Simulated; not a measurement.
# What r²SCAN and PBE0 cost for SnI3Cl

SnI3Cl (SMILES [Cl][Sn]([I])([I])[I]) has 5 atoms, and is taken here as neutral and with spin multiplicity 3, which need not be its ground state. A run at the PBE0/def2-SVPD level (164 basis functions) needed 2.2 min, on 2 threads of an Arm Neoverse V2. Every run below took under five minutes.

Neighbour distances: Sn–I 2.67 Å, Sn–Cl 2.34 Å. Single point, run with an electronic-structure code. Settings: def2-SVPD (164 functions); unrestricted; core potential. PBE0 took 2.2 min on 2 threads of an Arm Neoverse V2. Result: energy −1567.43786 hartree.

Another geometry was used too. Neighbour distances: Sn–I 2.73 Å, Sn–Cl 2.34 Å. Single point, run with an electronic-structure code. Settings: def2-SVP (122 functions); unrestricted; no search from other starts; core potential. r²SCAN-D4 took 9.3 s on 2 threads of an Arm Neoverse V2. Result: energy −1567.95471 hartree.

The PBE0/def2-SVPD run was launched with `dft run input.yaml --threads 2 --pin off --max-ram 5220MiB --events-out events.jsonl --progress --plain --runs-dir runs`.

Times are wall-clock times, each measured once on a shared host, where other jobs can slow it. The program was a development build of December 2026, and later builds may differ in speed. Unless noted, its times include a search for a lower state from other starts. Results belong to these settings; their convergence is not shown here.
